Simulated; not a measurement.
# What PBEsol and HSE06 cost for C26H16

The system is a wire of composition C26H16. A run at the HSE06 level (42 atoms, 1×1×6 k mesh) finished in 7.8 min, on 7 threads of an Arm Neoverse V2. Every run below took under ten minutes.

Starting cell: 42 atoms, edges of 20.200, 20.200 and 2.513 Å, angles of 90°. Relaxation of the atoms, computed with an electronic-structure code. Further output: populations. Settings: plane waves to 420 eV with PAW; a 1×1×8 k mesh; no spin polarisation. PBEsol took 89 s on 7 threads of an Arm Neoverse V2. Result: gap 3.37 eV.

Cell: 42 atoms, edges of 20.200, 20.200 and 2.513 Å, angles of 90°. Its atoms' positions may differ from those above. Single point with forces, populations and analysis of states, run with an electronic-structure code. Settings: plane waves to 420 eV with PAW; a 1×1×6 k mesh; no spin polarisation. HSE06 took 7.8 min on 7 threads of an Arm Neoverse V2. Result: gap 4.13 eV, largest force 0.475 eV/Å.

Times are wall-clock times, each measured once on a host shared with other jobs, which makes it rough. The program was a development build of December 2026, and later builds may differ in speed. Gaps lie between the cell's highest filled and lowest empty level on the k mesh. The results hold for the settings shown, and need not be converged.
